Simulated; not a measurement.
# In5As4H16: results and run times by method

In5As4H16 has 25 atoms, and is taken here as neutral and with spin multiplicity 2. A run at the PBE0-D4/def2-TZVP level (538 basis functions) finished in 28 s, on one NVIDIA H100 GPU and 2 threads of an AMD EPYC 7R13 (Zen 3). Every run below took under a minute.

Neighbour distances: In–As 2.68 to 2.74 Å, In–H 1.75 Å, As–H 1.53 to 1.54 Å. Single points, computed with an electronic-structure code. Settings: def2-TZVP (538 functions); unrestricted; no search from other starts; density fitting; core potential. Hardware for each run: one NVIDIA H100 GPU and 2 threads of an AMD EPYC 7R13 (Zen 3).
- LDA (started from an earlier run): 12 s; energy −9888.95838 hartree
- PBE-D4 (started from an earlier run): 12 s; energy −9902.47289 hartree
- PBE0-D4: 28 s; energy −9902.73666 hartree

No ratio to PBE-D4 is drawn for PBE0-D4, since the runs differ in settings.

The PBE0-D4 run was launched with `dft run in.yaml --threads 2 --pin off --events-out ev --progress --plain --max-ram 31744MiB --backend cuda --devices 0, --max-vram 18GiB`.

Times are wall-clock times, each measured once on a shared host, where other jobs can slow it. Other jobs may have used the GPU too. The times of the program are those of a development build of December 2026. Results belong to these settings; their convergence is not shown here.
